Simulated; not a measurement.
# The cost of calculations on AlSnSiPH2

AlSnSiPH2 has 6 atoms, and is taken here as neutral and with spin multiplicity 1. A run at the CCSD(T)/def2-SVP level (90 basis functions) needed 9.0 s, on 1 thread of an Intel Xeon at 2.7 GHz. Every run below took under a minute.

Neighbour distances include: Sn–P 2.60 Å, Sn–Si 2.64 Å, Al–Sn 2.81 Å, Si–P 2.14 Å. Single points, computed with an electronic-structure code. Settings: core potential. Hardware for each run: 1 thread of an Intel Xeon at 2.7 GHz.
- PBE0 (def2-TZVPD, 203 functions; also forces): 15 s; energy −1088.46561 hartree, HOMO–LUMO gap 3.35 eV, dipole 1.97 D
- MP2 (def2-TZVPP, 204 functions; 19 frozen orbitals): 12 s; energy −1086.78499 hartree, correlation energy −0.65731 hartree
- CCSD(T) (def2-SVP, 90 functions; 19 frozen orbitals): 9.0 s; energy −1086.24609 hartree, correlation energy −0.42779 hartree

No ratio to PBE0/def2-TZVPD is drawn for MP2/def2-TZVPP or CCSD(T)/def2-SVP, since the runs differ in settings.

The CCSD(T)/def2-SVP run was launched with `dft run input.yaml --threads 1 --pin off --max-ram 2610MiB --events-out events.jsonl --progress --plain --runs-dir runs`.

Times are wall-clock times, each measured once on a host shared with other jobs, which makes it rough. The program was a development build of December 2026, and later builds may differ in speed. Unless noted, its times include a search for a lower state from other starts. The results hold for the settings shown, and need not be converged.
